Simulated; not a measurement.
# Timings for CH6CuOP: PBE, PBE0 and more

CH6CuOP has 10 atoms, and is taken here with a charge of −1 and with spin multiplicity 2. A run at the PBE0-D4/def2-TZVPD level (222 basis functions) finished in 43 s, on 4 threads of an AMD EPYC 7571, building on an earlier run. Every run below took under a minute.

Neighbour distances include: Cu–P 2.15 Å, Cu–O 1.78 Å, C–O 1.37 Å, P–H 1.42 Å. Single points, run with an electronic-structure code. Settings: def2-TZVPD (222 functions); unrestricted; no search from other starts; started from an earlier run. Hardware for each run: 4 threads of an AMD EPYC 7571.
- PBE-D4: 23 s; energy −2098.34200 hartree
- r²SCAN-D4: 48 s; energy −2098.77011 hartree
- PBE0-D4: 43 s; energy −2098.36098 hartree

No ratio to PBE-D4 is drawn for r²SCAN-D4 or PBE0-D4, because of a start from an earlier run. The highest filled level lies above zero in at least one run, where the extra charge is then held only by the finite basis.

The PBE0-D4 run was launched with `dft run in.yaml --threads 4 --pin off --events-out ev --progress --plain --max-ram 3916MiB`.

Each time is the wall time of a single run on a host shared with other jobs, which makes it rough. The program was a development build of December 2026, and later builds may differ in speed. The results hold for the settings shown, and need not be converged.
